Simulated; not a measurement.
# CHF2Sn at 4 levels of theory: results, times and hardware

CHF2Sn (SMILES F[CH][Sn][F]) has 5 atoms, and is taken here as neutral and with spin multiplicity 2. A run at the CCSD(T)/def2-SVP level (73 basis functions) needed 52 s, on 1 thread of an AMD EPYC (Zen 3). Every run below took under a minute.

Neighbour distances: Sn–F 1.99 Å, Sn–C 2.21 Å, C–F 1.34 Å, C–H 1.12 Å. Single points, run with an electronic-structure code. Settings: unrestricted; core potential. Each run used 1 thread of an AMD EPYC (Zen 3).
- PBE0 (def2-TZVPD, 182 functions; also forces): 26 s; energy −452.53897 hartree, dipole 2.18 D
- MP2 (def2-TZVPP, 157 functions; 7 frozen orbitals): 23 s; energy −451.69941 hartree, correlation energy −0.93999 hartree
- CCSD(T) (def2-SVP, 73 functions; 7 frozen orbitals): 52 s; energy −451.05741 hartree, correlation energy −0.61072 hartree

No ratio to PBE0/def2-TZVPD is drawn for MP2/def2-TZVPP or CCSD(T)/def2-SVP, since the runs differ in settings.

Another geometry was used too. Neighbour distances: Sn–F 2.05 Å, Sn–C 2.25 Å, C–F 1.34 Å, C–H 1.10 Å. Single point, computed with an electronic-structure code. Settings: def2-SVP (73 functions); unrestricted; no search from other starts; core potential. r²SCAN-D4 took 6.0 s on 1 thread of an AMD EPYC (Zen 3). Result: energy −452.43033 hartree.

The CCSD(T)/def2-SVP run was launched with `dft run input.yaml --threads 1 --pin off --max-ram 2610MiB --events-out events.jsonl --progress --plain --runs-dir runs`.

Times are wall-clock times, each measured once on a shared host, where other jobs can slow it. The program was a development build of December 2026, and later builds may differ in speed. Unless noted, its times include a search for a lower state from other starts. The results hold for the settings shown, and need not be converged.
